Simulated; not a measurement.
# The cost of calculations on TaH2O2F3

TaH2O2F3 has 8 atoms, and is taken here as neutral and with spin multiplicity 1. A geometry optimisation at the PBE0-D4/def2-SVP level (112 basis functions) finished in 83 s, on 2 threads of an Arm Neoverse V1. Every run below took under five minutes.

Neighbour distances at the start: Ta–F 1.93 Å, Ta–O 2.02 Å, O–H 1.01 Å. Geometry optimisations, computed with an electronic-structure code. Settings: def2-SVP (112 functions); core potential.

| Method | Energy (hartree) | Dipole (D) | Wall time | Hardware |
| --- | --- | --- | --- | --- |
| PBE | −507.77369 | 3.21 | 15 s | 2 threads, Intel Xeon 6975P-C (Granite Rapids) |
| r²SCAN-D4 | −508.01041 | 3.27 | 29 s | 2 threads, Intel Xeon Platinum 8488C (Sapphire Rapids) |
| HF | −505.53507 | 3.65 | 16 s | 2 threads, Arm Neoverse V2 |

No ratio to PBE is drawn for r²SCAN-D4, since the runs differ in hardware.

Neighbour distances at the start: Ta–F 1.93 Å, Ta–O 2.02 Å, O–H 1.01 Å. Geometry optimisation, run with an electronic-structure code. Settings: def2-SVP (112 functions); core potential. PBE0-D4 took 83 s on 2 threads of an Arm Neoverse V1. Result: energy −507.70794 hartree, dipole 0.82 D.

The PBE0-D4 run was launched with `dft run input.yaml --threads 2 --pin off --max-ram 3072MiB --backend cpu --events-out ev --progress --plain --runs-dir out`.

Each time is the wall time of a single run on a shared host, where other jobs can slow it. The times of the program are those of a development build of December 2026. Unless noted, its times include a search for a lower state from other starts. The results hold for the settings shown, and need not be converged.
